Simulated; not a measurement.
# The cost of calculations on Co2P2O7

The system is a crystal of composition Co2P2O7. A run at the r²SCAN+U level (11 atoms, 4×4×5 k mesh) took 25 s, on 4 threads of an Arm Neoverse V1. Every run below took under a minute.

Cell: 11 atoms, space group C2/m, edges of 5.403, 5.403 and 4.524 Å, angles of 97.7°, 97.7° and 104.2°, 11.36 Å³ per atom. Single points with forces and stress, computed with an electronic-structure code.

| Method | Basis | k mesh | Gap (eV) | Pressure (GPa) | Largest force (eV/Å) | Net moment (μB) | Wall time | Hardware | Notes |
| --- | --- | --- | --- | --- | --- | --- | --- | --- | --- |
| PBE | PAW, 420 eV | 4×4×4 | 0.39 | 1.8 | 1.283 | 6.00 | 28 s | 2 threads, Arm Neoverse V2 | spin-polarised; also populations |
| r²SCAN+U | PAW (an earlier set), 500 eV | 4×4×5 | none | −8.8 | 1.553 | – | 25 s | 4 threads, Arm Neoverse V1 | U = 3 eV on Co; no spin polarisation |

No cost ratio is given, since the runs differ in hardware and settings. The forces show that the atoms are well away from equilibrium.

The r²SCAN+U run was launched with `dft run input.yaml --threads 4 --pin off --max-ram 10240MiB --backend cpu --events-out ev --progress --plain --runs-dir out`.

Times are wall-clock times, each measured once on a shared host, where other jobs can slow it. The program was a development build of December 2026, and later builds may differ in speed. Gaps are read on the k mesh, which can miss the band edges. The results hold for the settings shown, and need not be converged.
